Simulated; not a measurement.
# What PBE and HSE06 cost for NbAl14O24

The system is a supercell of composition NbAl14O24. A run at the HSE06 level (39 atoms, 1×1×1 shifted k mesh) needed 38 s, on 8 threads of an Intel Xeon Platinum 8488C (Sapphire Rapids), building on an earlier run. Every run below took under a minute.

Cell: 39 atoms, edges of 5.181, 10.361 and 10.361 Å, angles of 55.3°, 8.98 Å³ per atom. Single points with forces, run with an electronic-structure code. Settings: a 1×1×1 shifted k mesh; spin-polarised; total moment held. Each run used 8 threads of an Intel Xeon Platinum 8488C (Sapphire Rapids).
- PBE (plane waves to 550 eV with PAW (an earlier set)): 4.0 s; gap 0.26 eV, largest force 0.016 eV/Å, net moment 1.00 μB
- r²SCAN (plane waves to 500 eV with PAW (an earlier set)): 7.6 s; gap 0.31 eV, largest force 0.224 eV/Å, net moment 1.00 μB
- HSE06 (plane waves to 420 eV with PAW (an earlier set); started from an earlier run; also populations, field gradients and analysis of states): 38 s; gap 0.78 eV, largest force 0.552 eV/Å, net moment 1.00 μB

No ratio to PBE is drawn for r²SCAN or HSE06, since the runs differ in settings. At one k point in this cell, the results of HSE06 may be off.

The HSE06 run was launched with `dft run input.yaml --threads 8 --pin off --max-ram 18841MiB --backend cpu --events-out ev --progress --plain --runs-dir out`.

Times are wall-clock times, each measured once on a shared host, where other jobs can slow it. The times of the program are those of a development build of December 2026. With spin, its times can include a search for a lower state. Gaps lie between the cell's highest filled and lowest empty level on the k mesh. The 1×1×1 mesh is coarse, and a denser one would cost more. Results belong to these settings; their convergence is not shown here.
